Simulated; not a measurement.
Mn3S4 at 9 levels of theory: results, times and hardware

Mn3S4 has 7 atoms, and is taken here as neutral and with spin multiplicity 2. A run at the RPA@PBE/def2-TZVP level (283 basis functions) needed 33 s, on 4 threads of an Arm Neoverse V1, building on an earlier run.

Neighbour distances: Mn–Mn 2.60 to 2.61 Å, Mn–S 1.98 to 2.39 Å. Single points, run with an electronic-structure code. Settings: unrestricted; no search from other starts. Hardware for each run: 4 threads of an Arm Neoverse V1.

Method     Basis                      Energy (hartree)  Correlation energy (hartree)  Dipole (D)  Wall time  Notes
PBE-D4     def2-TZVP (283 functions)  −5044.77623       –                             4.04        19 s       started from an earlier run; also forces
B97M-V     def2-TZVP (283 functions)  −5044.87991       –                             –           92 s       started from an earlier run
r²SCAN-D4  def2-TZVP (283 functions)  −5045.95735       –                             –           1.9 min    started from an earlier run
HF         STO-3G (90 functions)      −4985.55159       –                             –           49 s
LC-ωPBE    def2-TZVP (283 functions)  −5044.97937       –                             –           85 s       started from an earlier run
PBE0-D4    def2-TZVP (283 functions)  −5044.87013       –                             –           77 s       started from an earlier run
B2PLYP     def2-TZVP (283 functions)  −5044.92203       –                             –           2.3 min    35 frozen orbitals; started from an earlier run
MP2        def2-TZVP (283 functions)  −5041.56505       −1.82833                      –           98 s       35 frozen orbitals; started from an earlier run
RPA@PBE    def2-TZVP (283 functions)  −5042.49918       −3.35054                      –           33 s       35 frozen orbitals; started from an earlier run

No ratio to PBE-D4/def2-TZVP is drawn for the higher levels, since the runs differ in settings. ⟨S²⟩ of the unrestricted determinant reaches 8.39, against 0.75 for a pure spin state.

The RPA@PBE/def2-TZVP run was launched with:
    dft run in.yaml --threads 4 --pin off --events-out ev --progress --plain --max-ram 4787MiB

Each time is the wall time of a single run on a host shared with other jobs, which makes it rough. The program was a development build of December 2026, and later builds may differ in speed. The results hold for the settings shown, and need not be converged.
